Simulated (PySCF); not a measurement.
# GeSi4H9F: results and run times by method

GeSi4H9F (SMILES F[SiH]1[SiH2][GeH2][SiH]1[SiH3]) has 15 atoms, and is taken here as neutral and with spin multiplicity 1. A run at the PBE0/def2-SVP level (163 basis functions) needed 13 s in PySCF, on 1 thread of an Arm Neoverse V1. Every run below took under a minute.

Neighbour distances include: Ge–Si 2.38 to 2.41 Å, Si–Si 2.32 to 2.37 Å, Si–F 1.63 Å, Ge–H 1.52 Å. Single point, run with PySCF 2.14.0 (with in-house routines). Settings: def2-SVP (163 functions); density fitting; continuum solvent, methanol. PBE0 took 13 s on 1 thread of an Arm Neoverse V1. Result: energy −3338.72417 hartree, HOMO–LUMO gap 5.68 eV, dipole 1.75 D.

Another geometry was used too. Neighbour distances include: Ge–Si 2.38 to 2.41 Å, Si–Si 2.33 to 2.40 Å, Si–F 1.60 Å, Ge–H 1.50 Å. Single point, run with PySCF 2.14.0 (with in-house routines). Settings: def2-SVP (163 functions); density fitting; continuum solvent, chloroform. OLYP took 10 s on 1 thread of an Arm Neoverse V1. Result: energy −3340.09866 hartree, HOMO–LUMO gap 4.19 eV, dipole 1.06 D.

Times are wall-clock times, each measured once on a host shared with other jobs, which makes it rough. Results belong to these settings; their convergence is not shown here.
